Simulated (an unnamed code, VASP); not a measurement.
The cost of calculations on TaSbTe4

The system is a crystal of composition TaSbTe4. A relaxation of cell and atoms at the r²SCAN+rVV10 level (6 atoms, 6×6×4 k mesh) took 12 min in the unnamed code, on 2 threads of an Arm Neoverse V1.

Starting cell: 6 atoms, space group C2/m, edges of 7.471, 7.471 and 7.383 Å, angles of 116.1°, 116.1° and 29.2°, 29.84 Å³ per atom. Relaxation of cell and atoms, run with the unnamed code. Settings: plane waves to 500 eV with PAW; a 6×6×4 k mesh; no spin polarisation. r²SCAN+rVV10 took 12 min on 2 threads of an Arm Neoverse V1. Result: relaxed volume 31.16 Å³/atom, no gap.

Starting cell: 6 atoms, space group P1, edges of 7.411, 7.386 and 7.447 Å, angles of 117.2°, 117.3° and 29.4°, 29.43 Å³ per atom. Relaxation of cell and atoms, computed with VASP 6.6.1. Settings: plane waves to 500 eV with PAW (Sb, Ta_pv, Te); a 6×6×4 k mesh; no spin polarisation; PBEsol. Result: relaxed volume 29.79 Å³/atom, no gap.

The r²SCAN+rVV10 run was launched with:
    dft run input.yaml --threads 2 --pin off --max-ram 2211MiB --backend cpu --events-out ev --progress --plain --runs-dir out

Times are wall-clock times, each measured once on a host shared with other jobs, which makes it rough. The times of the unnamed code are those of a development build of December 2026. The results hold for the settings shown, and need not be converged.
